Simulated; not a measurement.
# LiMgAlH6 at 2 levels of theory: results, times and hardware

The system is a periodic cell of composition LiMgAlH6. A run at the r²SCAN level (27 atoms, 4×4×6 k mesh) finished in 70 s, on 1 thread of an Arm Neoverse V1.

Starting cell: 27 atoms, space group P321, edges of 8.000, 8.000 and 4.374 Å, angles of 90°, 90° and 120°, 8.98 Å³ per atom. Relaxation of the atoms, run with an electronic-structure code. Further output: populations, fields on a grid and field gradients. Settings: plane waves to 420 eV with PAW; a 4×4×6 k mesh; no spin polarisation. PBE took 60 s on 1 thread of an Arm Neoverse V1. Result: gap 3.32 eV.

Cell: 27 atoms, space group P321, edges of 8.000, 8.000 and 4.374 Å, angles of 90°, 90° and 120°, 8.98 Å³ per atom. Single point with forces, stress, populations and field gradients, computed with an electronic-structure code. Settings: plane waves to 500 eV with PAW; a 4×4×6 k mesh; no spin polarisation. r²SCAN took 70 s on 1 thread of an Arm Neoverse V1. Result: gap 3.98 eV, pressure −1.3 GPa, largest force 0.103 eV/Å.

The r²SCAN run was launched with `dft run input.yaml --threads 1 --pin off --max-ram 2560MiB --backend cpu --events-out ev --progress --plain --runs-dir out`.

Times are wall-clock times, each measured once on a host shared with other jobs, which makes it rough. The times of the program are those of a development build of December 2026. Gaps are read on the k mesh, which can miss the band edges. Results belong to these settings; their convergence is not shown here.
